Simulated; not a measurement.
# Zn2O2 at 11 levels of theory: results, times and hardware

Zn2O2 has 4 atoms, and is taken here as neutral and with spin multiplicity 1. A run at the CCSD(T)/def2-TZVPP level (190 basis functions) needed 68 s, on 4 threads of an Arm Neoverse V1, building on an earlier run. Every run below took under five minutes.

Neighbour distances: Zn–Zn 2.29 Å, Zn–O 1.88 Å. Single points, run with an electronic-structure code. Settings: no search from other starts; started from an earlier run. Each run used 4 threads of an Arm Neoverse V1.

| Method | Basis | Energy (hartree) | Correlation energy (hartree) | HOMO–LUMO gap (eV) | Wall time | Notes |
| --- | --- | --- | --- | --- | --- | --- |
| PBE-D4 | def2-TZVP (158 functions) | −3708.57033 | – | 1.24 | 1.5 s |  |
| B97M-V | def2-TZVP (158 functions) | −3708.48084 | – | 1.46 | 5.5 s |  |
| r²SCAN-D4 | def2-TZVP (158 functions) | −3709.14704 | – | 1.60 | 3.3 s |  |
| HF | def2-TZVP (158 functions) | −3705.29846 | – | 9.40 | 1.6 s |  |
| LC-ωPBE | def2-TZVP (158 functions) | −3708.67624 | – | 7.95 | 1.9 s |  |
| PBE0-D4 | def2-TZVP (158 functions) | −3708.58104 | – | 3.34 | 2.3 s |  |
| ωB97M-V | def2-TZVP (158 functions) | −3709.00848 | – | 7.28 | 6.5 s |  |
| PBE-QIDH | def2-TZVP (158 functions) | −3708.00974 | – | – | 8.5 s | 20 frozen orbitals; also forces |
| MP2 | def2-TZVP (158 functions) | −3706.64082 | −1.34232 | – | 2.1 s | 20 frozen orbitals |
| RPA@PBE | def2-TZVP (158 functions) | −3706.95677 | −1.78398 | – | 3.1 s | 20 frozen orbitals |
| CCSD(T) | def2-TZVPP (190 functions) | −3706.74630 | −1.44571 | – | 68 s | 20 frozen orbitals |

No ratio to PBE-D4/def2-TZVP is drawn for the higher levels, because of different settings or a start from an earlier run.

The CCSD(T)/def2-TZVPP run was launched with `dft run in.yaml --threads 4 --pin off --events-out ev --progress --plain --max-ram 3916MiB`.

Each time is the wall time of a single run on a shared host, where other jobs can slow it. The times of the program are those of a development build of December 2026. The results hold for the settings shown, and need not be converged.
